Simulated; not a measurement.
# What HF and r²SCAN cost for C5H6GeO2

C5H6GeO2 (SMILES C=C1[O][GeH2][C](=O)C1=C) has 14 atoms, and is taken here as neutral and with spin multiplicity 1. A run at the r²SCAN-D4/def2-SVP level (160 basis functions) took 3.9 s, on 2 threads of an Intel Xeon at 2.7 GHz. Every run below took under ten seconds.

Neighbour distances include: Ge–O 1.79 Å, Ge–C 2.02 Å, C–O 1.20 to 1.37 Å, C–C 1.33 to 1.48 Å. Single points, run with an electronic-structure code. Hardware for each run: 2 threads of an Intel Xeon at 2.7 GHz.
- r²SCAN-D4 (def2-SVP, 160 functions; no search from other starts): 3.9 s; energy −2420.83617 hartree
- HF (STO-3G, 59 functions): 0.79 s; energy −2389.89927 hartree

No cost ratio is given, since the runs differ in settings.

The r²SCAN-D4/def2-SVP run was launched with `dft run input.yaml --threads 2 --pin off --max-ram 5220MiB --events-out events.jsonl --progress --plain --runs-dir runs`.

Times are wall-clock times, each measured once on a shared host, where other jobs can slow it. The times of the program are those of a development build of December 2026. Unless noted, its times include a search for a lower state from other starts. The results hold for the settings shown, and need not be converged.
